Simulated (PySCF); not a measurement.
# C5H5BBrNO2 at 2 levels of theory: results, times and hardware

C5H5BBrNO2 (SMILES OB(O)c1ccc(Br)cn1) has 15 atoms, and is taken here as neutral and with spin multiplicity 1. An NMR calculation at the PBE0/pcSseg-1 level (219 basis functions) needed 67 s in PySCF, on 1 thread of an Arm Neoverse N1. Every run below took under five minutes.

Neighbour distances include: C–Br 1.88 Å, B–O 1.35 to 1.36 Å, C–N 1.32 to 1.35 Å, C–C 1.39 to 1.40 Å. TDDFT calculation with polarisability, computed with PySCF 2.14.0 (with in-house routines). Settings: def2-SVPD (267 functions); density fitting; continuum solvent, acetone. CAM-B3LYP (6 singlets) took 2.3 min on 1 thread of an Arm Neoverse N1. Result: lowest singlet excitation 4.93 eV, HOMO–LUMO gap 8.16 eV.

The geometry is the same as above. NMR calculation, computed with PySCF 2.14.0 (with in-house routines). Settings: pcSseg-1 (219 functions); density fitting; continuum solvent, cyclohexane. PBE0 took 67 s on 1 thread of an Arm Neoverse N1. Result: mean C shielding 37.2 ppm, mean H shielding 23.95 ppm, HOMO–LUMO gap 5.95 eV.

Times are wall-clock times, each measured once on a shared host, where other jobs can slow it. Results belong to these settings; their convergence is not shown here.
